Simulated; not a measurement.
# What PBE and PBE0 cost for K4O2

K4O2 has 6 atoms, and is taken here with a charge of −1 and with spin multiplicity 2. A run at the PBE0-D4/def2-TZVPD level (224 basis functions) needed 28 s, on 4 threads of an AMD EPYC 7B13 (Zen 3), building on an earlier run. Every run below took under a minute.

Neighbour distances: K–K 3.25 to 4.47 Å, K–O 2.30 to 2.47 Å. Single points, computed with an electronic-structure code. Settings: def2-TZVPD (224 functions); unrestricted; no search from other starts; started from an earlier run. Hardware for each run: 4 threads of an AMD EPYC 7B13 (Zen 3).

| Method | Energy (hartree) | Wall time |
| --- | --- | --- |
| PBE-D4 | −2549.24979 | 9.5 s |
| r²SCAN-D4 | −2550.03967 | 21 s |
| PBE0-D4 | −2549.39782 | 28 s |

No ratio to PBE-D4 is drawn for r²SCAN-D4 or PBE0-D4, because of a start from an earlier run. The highest filled level lies above zero in at least one run, where the extra charge is then held only by the finite basis.

The PBE0-D4 run was launched with `dft run in.yaml --threads 4 --pin off --events-out ev --progress --plain --max-ram 3916MiB`.

Each time is the wall time of a single run on a host shared with other jobs, which makes it rough. The program was a development build of December 2026, and later builds may differ in speed. The results hold for the settings shown, and need not be converged.
